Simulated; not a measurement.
# Timings for C7H9N: ωB97X-V and B3LYP5

C7H9N (SMILES CNc1ccccc1) has 17 atoms, and is taken here as neutral and with spin multiplicity 3, which need not be its ground state. A run at the B3LYP5/def2-TZVPP level (374 basis functions) took 15 s, on one NVIDIA H100 GPU and 2 threads of an AMD EPYC 7R13 (Zen 3). Every run below took under a minute.

Neighbour distances: C–N 1.38 to 1.44 Å, C–C 1.38 to 1.40 Å, N–H 1.01 Å, C–H 1.08 to 1.10 Å. Single point with forces, run with an electronic-structure code. Settings: def2-mTZVPP (202 functions); unrestricted. ωB97X-V took 49 s on 2 threads of an AMD EPYC 7R13 (Zen 3). Result: energy −326.76847 hartree, dipole 3.31 D.

Another geometry was used too. Neighbour distances: C–N 1.26 to 1.32 Å, C–C 1.29 to 1.69 Å, N–H 1.07 Å, C–H 0.92 to 1.14 Å. The geometry need not be a minimum. Single point, computed with an electronic-structure code. Settings: def2-TZVPP (374 functions); restricted open-shell. B3LYP5 took 15 s on one NVIDIA H100 GPU and 2 threads of an AMD EPYC 7R13 (Zen 3). Result: energy −326.44703 hartree.

The B3LYP5/def2-TZVPP run was launched with `dft run in.yaml --threads 2 --pin off --events-out ev --progress --plain --max-ram 32768MiB --backend cuda --devices 0, --max-vram 18GiB`.

Each time is the wall time of a single run on a shared host, where other jobs can slow it. Other jobs may have used the GPU too. The program was a development build of December 2026, and later builds may differ in speed. Unless noted, its times include a search for a lower state from other starts. The results hold for the settings shown, and need not be converged.
